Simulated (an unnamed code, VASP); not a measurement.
# Si25O48: PBEsol and HSE06

The system is a supercell of composition Si25O48 with a charge of +2 per cell. A run at the HSE06 level (73 atoms, 1×1×1 shifted k mesh) needed 32 s in the unnamed code, on one NVIDIA H100 GPU and 2 threads of an AMD EPYC 7R13 (Zen 3).

Cell: 73 atoms, edges of 9.902, 9.902 and 10.886 Å, angles of 90°, 90° and 120°, 12.66 Å³ per atom. Single point with forces, populations and analysis of states, run with the unnamed code. Settings: plane waves to 420 eV with PAW; a 1×1×1 shifted k mesh; no spin polarisation; symmetry off. HSE06 took 32 s on one NVIDIA H100 GPU and 2 threads of an AMD EPYC 7R13 (Zen 3). Result: gap 5.69 eV, largest force 0.348 eV/Å.

Cell: 73 atoms, edges of 9.902, 9.902 and 10.886 Å, angles of 90°, 90° and 120°, 12.66 Å³ per atom. Its atoms' positions may differ from those above. Single point with forces, stress and fields on a grid, computed with VASP 6.6.1. Settings: plane waves to 520 eV with PAW (O, Si); a 1×1×1 shifted k mesh; no spin polarisation; symmetry off; PBEsol. Result: largest force 0.072 eV/Å.

The HSE06 run was launched with `dft run in.yaml --threads 2 --pin off --max-ram 20900MiB --runs-dir r --events-out ev --progress --plain --backend cuda --devices 0, --max-vram 18GiB`.

Times are wall-clock times, each measured once on a shared host, where other jobs can slow it. Other jobs may have used the GPU too. The unnamed code was a development build of December 2026, and later builds may differ in speed. Gaps lie between the cell's highest filled and lowest empty level on the k mesh. The 1×1×1 mesh is coarse, and a denser one would cost more. Results belong to these settings; their convergence is not shown here.
